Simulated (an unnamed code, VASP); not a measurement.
# In2Al2Sb4: results and run times by method

The system is an interface cell of composition In2Al2Sb4. A run at the HSE06 level (8 atoms, 4×4×1 k mesh) needed 60 min in VASP, with 1 MPI rank on an Intel Xeon Platinum 8259CL (Cascade Lake).

Cell: 8 atoms, edges of 4.354, 4.354 and 13.021 Å, angles of 90°. Single point with forces and stress, run with VASP 6.6.1. Settings: plane waves to 400 eV with PAW (Al, In_d, Sb); a 4×4×1 k mesh; no spin polarisation. HSE06 took 60 min with 1 MPI rank on an Intel Xeon Platinum 8259CL (Cascade Lake). Result: gap 1.34 eV, largest force 0.038 eV/Å.

The time of HSE06 includes a first step with PBE, which took 61 s.

Another structure of this composition, at the start: 8 atoms, edges of 4.402, 6.225 and 9.163 Å, angles of 90°. Relaxation of the atoms and part of the cell, run with the unnamed code. Further output: fields on a grid. Settings: plane waves to 420 eV with PAW (an earlier set); a 6×4×4 k mesh; no spin polarisation; PBE. Result: gap 0.31 eV.

Each step of the HSE06 run was launched with `mpirun -np 1 vasp_std > vasp.out`.

Times are wall-clock times, each measured once on a shared host, where other jobs can slow it. Gaps lie between the cell's highest filled and lowest empty level on the k mesh. The results hold for the settings shown, and need not be converged.
